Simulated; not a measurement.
# CrN3H6 at 4 levels of theory: results, times and hardware

CrN3H6 has 10 atoms, and is taken here with a charge of +1 and with spin multiplicity 3, which need not be its ground state. A run at the CCSD(T)/def2-TZVP level (174 basis functions) finished in 1.7 min, on 4 threads of an Intel Xeon 6975P-C (Granite Rapids), building on an earlier run. Every run below took under five minutes.

Neighbour distances: Cr–N 1.83 Å, N–H 1.02 Å. Single points, run with an electronic-structure code. Settings: def2-TZVP (174 functions); unrestricted; no search from other starts. Each run used 4 threads of an Intel Xeon 6975P-C (Granite Rapids).

| Method | Energy (hartree) | Correlation energy (hartree) | Wall time | Notes |
| --- | --- | --- | --- | --- |
| PBE-D4 | −1211.76493 | – | 4.1 s | started from an earlier run |
| r²SCAN-D4 | −1212.06889 | – | 3.2 s | started from an earlier run |
| PBE0-D4 | −1211.76411 | – | 6.5 s |  |
| CCSD(T) | −1211.06415 | −1.08204 | 1.7 min | 8 frozen orbitals; started from an earlier run |

No ratio to PBE-D4 is drawn for r²SCAN-D4, PBE0-D4 or CCSD(T), because of different settings or a start from an earlier run. ⟨S²⟩ of the unrestricted determinant reaches 3.76, against 2.00 for a pure spin state. The T1 diagnostic reaches 0.061, so coupled cluster is less dependable here than usual.

The CCSD(T) run was launched with `dft run in.yaml --threads 4 --pin off --events-out ev --progress --plain --max-ram 8704MiB`.

Each time is the wall time of a single run on a host shared with other jobs, which makes it rough. The program was a development build of December 2026, and later builds may differ in speed. The results hold for the settings shown, and need not be converged.
